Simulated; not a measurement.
# Au2O: results and run times by method

Au2O has 3 atoms, and is taken here as neutral and with spin multiplicity 5, which need not be its ground state. A run at the RPA@PBE/def2-TZVP level (111 basis functions) finished in 5.5 s, on 2 threads of an Arm Neoverse V1, building on an earlier run. Every run below took under a minute.

Neighbour distances: Au–Au 2.66 Å, Au–O 2.09 Å. Single points, computed with an electronic-structure code. Settings: def2-TZVP (111 functions); unrestricted; no search from other starts; core potential; started from an earlier run. Hardware for each run: 2 threads of an Arm Neoverse V1.

| Method | Energy (hartree) | Correlation energy (hartree) | Wall time | Notes |
| --- | --- | --- | --- | --- |
| PBE-D4 | −346.59193 | – | 3.3 s |  |
| r²SCAN-D4 | −346.66592 | – | 7.5 s |  |
| BHLYP-D4 | −346.24311 | – | 6.0 s |  |
| r²SCANh-D4 | −346.60402 | – | 9.0 s |  |
| ωB97M-V | −346.34943 | – | 22 s |  |
| B2PLYP | −346.11788 | – | 6.5 s | 1 frozen orbital |
| RPA@PBE | −345.68136 | −1.46151 | 5.5 s | 1 frozen orbital |

No ratio to PBE-D4 is drawn for the higher levels, because of a start from an earlier run.

The RPA@PBE run was launched with `dft run in.yaml --threads 2 --pin off --events-out ev --progress --plain --max-ram 4352MiB`.

Each time is the wall time of a single run on a host shared with other jobs, which makes it rough. The program was a development build of December 2026, and later builds may differ in speed. The results hold for the settings shown, and need not be converged.
